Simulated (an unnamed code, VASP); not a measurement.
Ba4Pb4Te4S4: results and run times by method

The system is an interface cell of composition Ba4Pb4Te4S4. A run at the HSE06 level (16 atoms, 4×4×1 k mesh) needed 2.5 min in the unnamed code, on 4 threads of an AMD EPYC 7R43 (Zen 3).

Cell: 16 atoms, edges of 4.646, 4.646 and 25.845 Å, angles of 90°. Single points with fields on a grid, computed with the unnamed code. Settings: no spin polarisation. Each one ran with 4 threads of an AMD EPYC 7R43 (Zen 3).

Method  Basis                         k mesh  Gap (eV)  Largest force (eV/Å)  Wall time  Notes
r²SCAN  PAW (an earlier set), 500 eV  6×6×1   1.42      0.043                 45 s       also forces
HSE06   PAW (an earlier set), 420 eV  4×4×1   1.70      –                     2.5 min

No cost ratio is given, since the runs differ in settings.

The cell is the same as above. Single points with forces and stress, computed with VASP 6.6.1. Settings: a 6×6×1 k mesh; no spin polarisation.

Method  Basis                             Gap (eV)  Largest force (eV/Å)  Hardware                      Notes
PBE     PAW (Ba_sv, Pb_d, S, Te), 400 eV  1.19      0.043                 1 MPI rank, Intel Xeon
r²SCAN  PAW (Ba_sv, Pb_d, S, Te), 440 eV  1.39      0.082                 1 MPI rank, AMD EPYC (Zen 5)  also fields on a grid

The HSE06 run was launched with:
    dft run input.yaml --threads 4 --pin off --max-ram 12288MiB --backend cpu --events-out ev --progress --plain --runs-dir out

Each time is the wall time of a single run on a shared host, where other jobs can slow it. The times of the unnamed code are those of a development build of December 2026. Gaps lie between the cell's highest filled and lowest empty level on the k mesh. The results hold for the settings shown, and need not be converged.
